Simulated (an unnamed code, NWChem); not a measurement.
# Slater and PBE0 for PH2F

PH2F has 4 atoms, and is taken here as neutral and with spin multiplicity 3, which need not be its ground state. A geometry optimisation at the PBE0/def2-TZVP level (80 basis functions) needed 19 s in the unnamed code, on 1 thread of an Arm Neoverse N1.

Neighbour distances at the start: P–F 1.64 Å, P–H 1.50 Å. Geometry optimisation, run with the unnamed code. Settings: def2-TZVP (80 functions); unrestricted. PBE0 took 19 s on 1 thread of an Arm Neoverse N1. Result: energy −442.12748 hartree, dipole 1.12 D.

Another geometry was used too. Neighbour distances: P–F 1.63 Å, P–H 1.41 Å. Single point with forces, computed with NWChem 7.3.0. Settings: cc-pVDZ (42 functions); unrestricted. Slater result: energy −438.40988 hartree, dipole 1.20 D.

The PBE0/def2-TZVP run was launched with `dft run in.yaml --threads 1 --pin off --events-out ev --progress --plain --max-ram 2176MiB`.

Each time is the wall time of a single run on a shared host, where other jobs can slow it. The unnamed code was a development build of December 2026, and later builds may differ in speed. Unless noted, its times include a search for a lower state from other starts. The results hold for the settings shown, and need not be converged.
